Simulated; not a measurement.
# CH3InSi: results and run times by method

CH3InSi has 6 atoms, and is taken here as neutral and with spin multiplicity 1. A run at the r²SCAN-D4/def2-SVP level (73 basis functions) took 1.1 s, on 2 threads of an Arm Neoverse V2.

Neighbour distances: In–Si 2.86 Å, Si–C 1.76 Å, C–H 1.08 Å. No bond of normal length joins CH2InSi and H, which come within 2.20 Å. Single points, computed with an electronic-structure code. Hardware for each run: 2 threads of an Arm Neoverse V2.
- r²SCAN-D4 (def2-SVP, 73 functions; no search from other starts; core potential): 1.1 s; energy −519.32974 hartree
- HF (STO-3G, 44 functions): 0.26 s; energy −6007.38277 hartree

No cost ratio is given, since the runs differ in settings.

The r²SCAN-D4/def2-SVP run was launched with `dft run input.yaml --threads 2 --pin off --max-ram 4350MiB --events-out events.jsonl --progress --plain --runs-dir runs`.

Times are wall-clock times, each measured once on a shared host, where other jobs can slow it. The times of the program are those of a development build of December 2026. Unless noted, its times include a search for a lower state from other starts. Results belong to these settings; their convergence is not shown here.
